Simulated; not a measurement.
# Timings for InGaN2: PBEsol and HSE06

The system is a periodic cell of composition InGaN2. A run at the HSE06 level (96 atoms, 1×1×1 k mesh) needed 49 s, on one NVIDIA GB300 GPU and 8 threads of an Arm Neoverse V2.

Cell: 96 atoms, space group P1, edges of 10.074, 11.640 and 10.888 Å, angles of 90°, 13.30 Å³ per atom. Single point with forces, populations and analysis of states, computed with an electronic-structure code. Settings: plane waves to 420 eV with PAW; a 1×1×1 k mesh; no spin polarisation. HSE06 took 49 s on one NVIDIA GB300 GPU and 8 threads of an Arm Neoverse V2. Result: gap 1.70 eV, largest force 0.155 eV/Å.

Starting cell: 96 atoms, space group P1, edges of 10.080, 11.639 and 10.900 Å, angles of 90°, 13.32 Å³ per atom. Relaxation of the atoms and part of the cell, run with an electronic-structure code. Further output: populations. Settings: plane waves to 420 eV with PAW; a 1×1×1 shifted k mesh; no spin polarisation; symmetry off. PBEsol took 11 s on one NVIDIA GB300 GPU and 8 threads of an Arm Neoverse V2. Result: relaxed volume 13.30 Å³/atom, gap 1.79 eV.

The HSE06 run was launched with `dft run in.yaml --threads 8 --pin off --max-ram 118750MiB --runs-dir r --events-out ev --progress --plain --backend cuda --devices 0,`.

Each time is the wall time of a single run on a host shared with other jobs, which makes it rough. Other jobs may have used the GPU too. The times of the program are those of a development build of December 2026. Gaps are read on the k mesh, which can miss the band edges. The results hold for the settings shown, and need not be converged.
